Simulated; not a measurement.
# How long does CCSD(T) take for C2H8MgOSi?

C2H8MgOSi (SMILES C[CH2][Mg][O][SiH3]) has 13 atoms, and is taken here as neutral and with spin multiplicity 1. A run at the CCSD(T)/def2-TZVPP level (279 basis functions) took 3.2 min, on 4 threads of an AMD EPYC 9R14 (Zen 4). Every run below took under five minutes.

Neighbour distances include: Si–O 1.61 Å, Mg–O 1.80 Å, Mg–C 2.09 Å, C–C 1.53 Å. Single points, computed with an electronic-structure code. Hardware for each run: 4 threads of an AMD EPYC 9R14 (Zen 4).

| Method | Basis | Energy (hartree) | Correlation energy (hartree) | HOMO–LUMO gap (eV) | Dipole (D) | Wall time | Notes |
| --- | --- | --- | --- | --- | --- | --- | --- |
| LDA | def2-TZVPP (279 functions) | −642.53083 | – | 4.03 | – | 1.1 s |  |
| revPBE-D4 | def2-TZVPP (279 functions) | −645.83174 | – | 4.08 | – | 1.7 s |  |
| B97M-V | def2-TZVPP (279 functions) | −645.83011 | – | 4.27 | – | 5.5 s |  |
| r²SCAN-D4 | def2-TZVPP (279 functions) | −645.82785 | – | 4.60 | 2.24 | 3.3 s | also forces |
| HSE06-D4 | def2-TZVPP (279 functions) | −645.53932 | – | 5.14 | – | 2.6 s |  |
| PBE0-D4 | def2-TZVPP (279 functions) | −645.56083 | – | 5.89 | – | 2.5 s |  |
| ωB97X-V | def2-TZVPP (279 functions) | −645.84020 | – | 9.83 | – | 6.0 s |  |
| PBE-QIDH | def2-TZVPP (279 functions) | −645.41973 | – | – | – | 4.4 s | 9 frozen orbitals |
| MP2 | def2-QZVPP (544 functions) | −644.99677 | −1.01677 | – | – | 17 s | 9 frozen orbitals |
| RPA@PBE | def2-TZVPP (279 functions) | −645.43036 | −1.53223 | – | – | 6.5 s | 9 frozen orbitals |
| CCSD(T) | def2-TZVPP (279 functions) | −644.95932 | −1.00587 | – | – | 3.2 min | 9 frozen orbitals |

At the same numerical settings on the same kind of machine, PBE-QIDH/def2-TZVPP took about 3.8 times as long as LDA/def2-TZVPP, RPA@PBE/def2-TZVPP about 5.7 times and CCSD(T)/def2-TZVPP about 160 times. No ratio to LDA/def2-TZVPP is drawn for r²SCAN-D4/def2-TZVPP or MP2/def2-QZVPP, since the runs differ in settings.

The CCSD(T)/def2-TZVPP run was launched with `dft run in.yaml --threads 4 --pin off --events-out ev --progress --plain --max-ram 10444MiB`.

Times are wall-clock times, each measured once on a host shared with other jobs, which makes it rough. The program was a development build of December 2026, and later builds may differ in speed. Unless noted, its times include a search for a lower state from other starts. The results hold for the settings shown, and need not be converged.
